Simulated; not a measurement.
# Timings for Al2H6S2: PBE, PBE0 and more

Al2H6S2 has 10 atoms, and is taken here as neutral and with spin multiplicity 3, which need not be its ground state. A run at the PBE0-D4/def2-TZVP level (184 basis functions) finished in 33 s, on 4 threads of an Arm Neoverse V1. Every run below took under a minute.

Neighbour distances: Al–S 2.40 Å, S–H 1.35 Å, Al–H 1.58 Å. Single points, run with an electronic-structure code. Settings: def2-TZVP (184 functions); unrestricted; no search from other starts. Each one ran with 4 threads of an Arm Neoverse V1.

| Method | Energy (hartree) | Wall time | Notes |
| --- | --- | --- | --- |
| PBE-D4 | −1284.17147 | 12 s | started from an earlier run |
| r²SCAN-D4 | −1284.67543 | 28 s | started from an earlier run |
| PBE0-D4 | −1284.26680 | 33 s |  |

No ratio to PBE-D4 is drawn for r²SCAN-D4 or PBE0-D4, because of different settings or a start from an earlier run.

The PBE0-D4 run was launched with `dft run in.yaml --threads 4 --pin off --events-out ev --progress --plain --max-ram 3916MiB`.

Each time is the wall time of a single run on a host shared with other jobs, which makes it rough. The times of the program are those of a development build of December 2026. The results hold for the settings shown, and need not be converged.
